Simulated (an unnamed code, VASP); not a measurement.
# What r²SCAN cost for TiTaN3

The system is a crystal of composition TiTaN3. A relaxation of cell and atoms at the r²SCAN+rVV10 level (5 atoms, 6×6×6 k mesh) needed 27 min in VASP, with 1 MPI rank on an AMD EPYC (Zen 5).

Starting cell: 5 atoms, space group R3m, edges of 4.031 Å, angles of 86.8°, 13.04 Å³ per atom. Relaxation of cell and atoms, computed with VASP 6.6.1. Settings: plane waves to 660 eV with PAW (N, Ta_pv, Ti_sv); a 6×6×6 k mesh; no spin polarisation. r²SCAN+rVV10 took 27 min with 1 MPI rank on an AMD EPYC (Zen 5). Result: relaxed volume 13.22 Å³/atom, gap 0.44 eV.

The time of r²SCAN+rVV10 includes a first relaxation with PBE, which took 5.0 min.

Starting cell: 5 atoms, space group R3m, edges of 3.935 Å, angles of 89.8°, 12.18 Å³ per atom. Relaxation of cell and atoms, run with the unnamed code. Further output: fields on a grid. Settings: plane waves to 420 eV with PAW; a 6×6×6 k mesh; no spin polarisation. PBEsol result: relaxed volume 13.04 Å³/atom, gap 0.21 eV.

Each step of the r²SCAN+rVV10 run was launched with `mpirun -np 1 vasp_std > vasp.out`.

Each time is the wall time of a single run on a host shared with other jobs, which makes it rough. Gaps are read on the k mesh, which can miss the band edges. The results hold for the settings shown, and need not be converged.
